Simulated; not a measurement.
# C3H9OV: results and run times by method

C3H9OV (SMILES [CH3][V]([CH3])([CH3])=[O]) has 14 atoms, and is taken here as neutral and with spin multiplicity 3, which need not be its ground state. A run at the r²SCAN0-D4/cc-pVDZ level (144 basis functions) needed 44 s, on 4 threads of an AMD EPYC 9R45 (Zen 5). Every run below took under five minutes.

Neighbour distances: V–O 1.55 Å, V–C 2.00 Å, C–H 1.09 to 1.10 Å. Single points, run with an electronic-structure code. Hardware for each run: 4 threads of an AMD EPYC 9R45 (Zen 5).

| Method | Basis | Energy (hartree) | Dipole (D) | Wall time | Notes |
| --- | --- | --- | --- | --- | --- |
| r²SCAN-D3(BJ) | def2-mTZVP (141 functions) | −1138.79381 | – | 67 s | unrestricted |
| r²SCAN0-D4 | cc-pVDZ (144 functions) | −1138.67894 | 4.05 | 44 s | restricted open-shell; also forces |

No ratio is drawn from the two times, since the runs differ in settings.

The r²SCAN0-D4/cc-pVDZ run was launched with `dft run in.yaml --threads 4 --pin off --events-out ev --progress --plain --max-ram 11315MiB`.

Times are wall-clock times, each measured once on a host shared with other jobs, which makes it rough. The program was a development build of December 2026, and later builds may differ in speed. Unless noted, its times include a search for a lower state from other starts. Results belong to these settings; their convergence is not shown here.
